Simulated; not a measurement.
COS2Te at 3 levels of theory: results, times and hardware

COS2Te (SMILES O=C1S[Te]1=S) has 5 atoms, and is taken here as neutral and with spin multiplicity 1. A run at the CCSD(T)/def2-SVP level (90 basis functions) took 16 s, on 1 thread of an Arm Neoverse V1.

Neighbour distances: Te–S 2.27 to 2.71 Å, C–Te 2.41 Å, C–S 1.70 Å, C–O 1.19 Å. Single points, run with an electronic-structure code. Settings: core potential. Hardware for each run: 1 thread of an Arm Neoverse V1.

Method   Basis                       Energy (hartree)  Correlation energy (hartree)  Wall time  Notes
MP2      def2-TZVPP (196 functions)  −1176.01709       −1.21339                      14 s       16 frozen orbitals
CCSD(T)  def2-SVP (90 functions)     −1175.13109       −0.76357                      16 s       16 frozen orbitals

No cost ratio is given, since the runs differ in settings.

Another geometry was used too. Neighbour distances: Te–S 2.25 to 2.56 Å, C–Te 2.27 Å, C–S 1.65 Å, C–O 1.17 Å. Single point, run with an electronic-structure code. Settings: def2-SVP (90 functions); no search from other starts; core potential. r²SCAN-D4 took 3.3 s on 1 thread of an Arm Neoverse V1. Result: energy −1177.37826 hartree.

The CCSD(T)/def2-SVP run was launched with:
    dft run input.yaml --threads 1 --pin off --max-ram 2610MiB --events-out events.jsonl --progress --plain --runs-dir runs

Each time is the wall time of a single run on a host shared with other jobs, which makes it rough. The program was a development build of December 2026, and later builds may differ in speed. Unless noted, its times include a search for a lower state from other starts. Results belong to these settings; their convergence is not shown here.
